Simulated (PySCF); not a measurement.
# How long does PBE0 take for C4H7O?

C4H7O (SMILES CC1CC1[O]) has 12 atoms, and is taken here as neutral and with spin multiplicity 2. A run at the PBE0-D3(BJ)/def2-TZVP level (197 basis functions) finished in 19 s in PySCF, on 1 thread of an Arm Neoverse V1.

Neighbour distances: C–O 1.27 Å, C–C 1.46 to 1.60 Å, C–H 1.09 to 1.11 Å. Single points, computed with PySCF 2.14.0 (with in-house routines). Settings: def2-TZVP (197 functions); unrestricted; density fitting. Each run used 1 thread of an Arm Neoverse V1.
- TPSS-D3(BJ): 54 s; energy −231.91832 hartree, dipole 2.97 D
- B97-2: 21 s; energy −231.78500 hartree, dipole 3.00 D
- PBE0-D3(BJ): 19 s; energy −231.60174 hartree, dipole 2.97 D

No ratio to TPSS-D3(BJ) is drawn for B97-2 or PBE0-D3(BJ), since the runs differ in settings.

Each time is the wall time of a single run on a shared host, where other jobs can slow it. The results hold for the settings shown, and need not be converged.
